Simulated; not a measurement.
# What PBE and PBE0 cost for Li6O2

Li6O2 has 8 atoms, and is taken here with a charge of −1 and with spin multiplicity 2. A run at the PBE0-D4/def2-TZVPD level (182 basis functions) needed 8.5 s, on 4 threads of an Arm Neoverse V2, building on an earlier run. Every run below took under a minute.

Neighbour distances: Li–O 1.63 to 1.81 Å, Li–Li 2.55 to 3.19 Å. Single points, run with an electronic-structure code. Settings: def2-TZVPD (182 functions); unrestricted; no search from other starts; started from an earlier run. Hardware for each run: 4 threads of an Arm Neoverse V2.
- PBE-D4: 7.5 s; energy −195.59628 hartree
- r²SCAN-D4: 17 s; energy −195.77776 hartree
- PBE0-D4: 8.5 s; energy −195.60060 hartree

No ratio to PBE-D4 is drawn for r²SCAN-D4 or PBE0-D4, because of a start from an earlier run. The highest filled level lies above zero in at least one run, where the extra charge is then held only by the finite basis. ⟨S²⟩ of the unrestricted determinant reaches 1.17, against 0.75 for a pure spin state.

The PBE0-D4 run was launched with `dft run in.yaml --threads 4 --pin off --events-out ev --progress --plain --max-ram 3916MiB`.

Each time is the wall time of a single run on a shared host, where other jobs can slow it. The times of the program are those of a development build of December 2026. Results belong to these settings; their convergence is not shown here.
